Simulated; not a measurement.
# How long does CCSD(T) take for CH6N2OSi?

CH6N2OSi (SMILES C=N[SiH](N)O) has 11 atoms, and is taken here as neutral and with spin multiplicity 1. A run at the CCSD(T)/def2-TZVPP level (250 basis functions) finished in 91 s, on 4 threads of an Intel Xeon Platinum 8259CL (Cascade Lake).

Neighbour distances include: Si–O 1.65 Å, Si–N 1.71 to 1.74 Å, C–N 1.26 Å, Si–H 1.48 Å. Single points, computed with an electronic-structure code. Hardware for each run: 4 threads of an Intel Xeon Platinum 8259CL (Cascade Lake).

| Method | Basis | Energy (hartree) | Correlation energy (hartree) | HOMO–LUMO gap (eV) | Dipole (D) | Wall time | Notes |
| --- | --- | --- | --- | --- | --- | --- | --- |
| PBE-D4 | def2-TZVPP (250 functions) | −515.71557 | – | 3.69 | 1.59 | 2.5 s | also forces |
| r²SCAN-D4 | def2-TZVPP (250 functions) | −515.98074 | – | 4.19 | 1.59 | 4.1 s | also forces |
| PBE0-D4 | def2-TZVPP (250 functions) | −515.75247 | – | 6.24 | – | 2.7 s |  |
| ωB97M-V | def2-TZVPP (250 functions) | −516.02757 | – | 10.80 | 1.55 | 9.0 s | also forces |
| ωB97X-V | def2-TZVPP (250 functions) | −516.00786 | – | 11.02 | – | 6.5 s |  |
| B2PLYP | def2-TZVPP (250 functions) | −515.84161 | – | – | – | 5.5 s | 9 frozen orbitals |
| MP2 | def2-QZVPP (478 functions) | −515.27952 | −1.00089 | – | – | 21 s | 9 frozen orbitals |
| CCSD(T) | def2-TZVPP (250 functions) | −515.25931 | −1.00126 | – | – | 91 s | 9 frozen orbitals |

On like hardware and at like settings, r²SCAN-D4/def2-TZVPP took about 1.7 times as long as PBE-D4/def2-TZVPP, and ωB97M-V/def2-TZVPP about 3.7 times. No ratio to PBE-D4/def2-TZVPP is drawn for the other higher levels, since the runs differ in settings.

The CCSD(T)/def2-TZVPP run was launched with `dft run in.yaml --threads 4 --pin off --events-out ev --progress --plain --max-ram 10444MiB`.

Each time is the wall time of a single run on a host shared with other jobs, which makes it rough. The program was a development build of December 2026, and later builds may differ in speed. Unless noted, its times include a search for a lower state from other starts. The results hold for the settings shown, and need not be converged.
